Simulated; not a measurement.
C3H6OSi at 12 levels of theory: results, times and hardware

C3H6OSi has 11 atoms, and is taken here as neutral and with spin multiplicity 1. A run at the CCSD(T)/def2-TZVPP level (250 basis functions) needed 94 s, on 4 threads of an Intel Xeon Platinum 8488C (Sapphire Rapids).

Neighbour distances include: Si–C 1.77 Å, C–O 1.36 Å, C–C 1.33 to 1.45 Å, Si–H 1.48 to 1.49 Å. The geometry need not be a minimum. Single points, computed with an electronic-structure code. Each run used 4 threads of an Intel Xeon Platinum 8488C (Sapphire Rapids).

Method     Basis                       Energy (hartree)  Correlation energy (hartree)  HOMO–LUMO gap (eV)  Wall time  Notes
LDA        def2-TZVPP (250 functions)  −479.84718        –                             –                   1.5 s
PBE-D4     def2-TZVPP (250 functions)  −482.26637        –                             –                   1.9 s
B97M-V     def2-TZVPP (250 functions)  −482.54905        –                             –                   6.5 s
r²SCAN-D4  def2-TZVPP (250 functions)  −482.50805        –                             –                   3.3 s
HF         STO-3G (35 functions)       −474.98924        –                             –                   0.15 s
B3LYP-D4   def2-TZVPP (250 functions)  −482.68277        –                             –                   2.4 s
PBE0-D4    def2-TZVPP (250 functions)  −482.29813        –                             3.75                3.5 s
ωB97M-V    def2-TZVPP (250 functions)  −482.53379        –                             –                   6.0 s
B2PLYP     def2-TZVPP (250 functions)  −482.36148        –                             –                   6.0 s      9 frozen orbitals
MP2        def2-QZVPP (478 functions)  −481.79900        −0.90875                      –                   28 s       9 frozen orbitals
RPA@PBE    def2-TZVPP (250 functions)  −482.21110        −1.39798                      –                   6.5 s      9 frozen orbitals
CCSD(T)    def2-TZVPP (250 functions)  −481.80314        −0.93040                      –                   94 s       9 frozen orbitals

At the same numerical settings on the same kind of machine, B2PLYP/def2-TZVPP took about 3.2 times as long as PBE-D4/def2-TZVPP, RPA@PBE/def2-TZVPP about 3.4 times and CCSD(T)/def2-TZVPP about 49 times. No ratio to PBE-D4/def2-TZVPP is drawn for MP2/def2-QZVPP, since the runs differ in settings.

The CCSD(T)/def2-TZVPP run was launched with:
    dft run in.yaml --threads 4 --pin off --events-out ev --progress --plain --max-ram 9574MiB

Each time is the wall time of a single run on a host shared with other jobs, which makes it rough. The program was a development build of December 2026, and later builds may differ in speed. Unless noted, its times include a search for a lower state from other starts. Results belong to these settings; their convergence is not shown here.
